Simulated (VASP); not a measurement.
# What LDA and r²SCAN cost for Sr3Ti3Au6O9

The system is an interface cell of composition Sr3Ti3Au6O9. A run at the r²SCAN level (21 atoms, 9×9×2 k mesh) needed 2.7 h in VASP, with 1 MPI rank on an AMD EPYC (Zen 5).

Cell: 21 atoms, edges of 3.854, 3.854 and 19.262 Å, angles of 90°. Single point with forces and stress, computed with VASP 6.6.1. Settings: plane waves to 520 eV with PAW (Au, O, Sr_sv, Ti_sv); a 9×9×2 k mesh; no spin polarisation. LDA took 42 min with 1 MPI rank on an AMD EPYC (Zen 5). Result: no gap, largest force 0.178 eV/Å.

Another structure of this composition: 21 atoms, edges of 3.907, 3.907 and 20.686 Å, angles of 90°. Single point with forces, stress and fields on a grid, computed with VASP 6.6.1. Settings: plane waves to 580 eV with PAW (Au, O, Sr_sv, Ti_sv); a 9×9×2 k mesh; no spin polarisation. r²SCAN took 2.7 h with 1 MPI rank on an AMD EPYC (Zen 5). Result: no gap, largest force 1.713 eV/Å.

The forces show that the atoms are well away from equilibrium. The time of r²SCAN includes a first step with PBE, which took 43 min.

Each step of the r²SCAN run was launched with `mpirun -np 1 vasp_std > vasp.out`.

Times are wall-clock times, each measured once on a host shared with other jobs, which makes it rough. The results hold for the settings shown, and need not be converged.
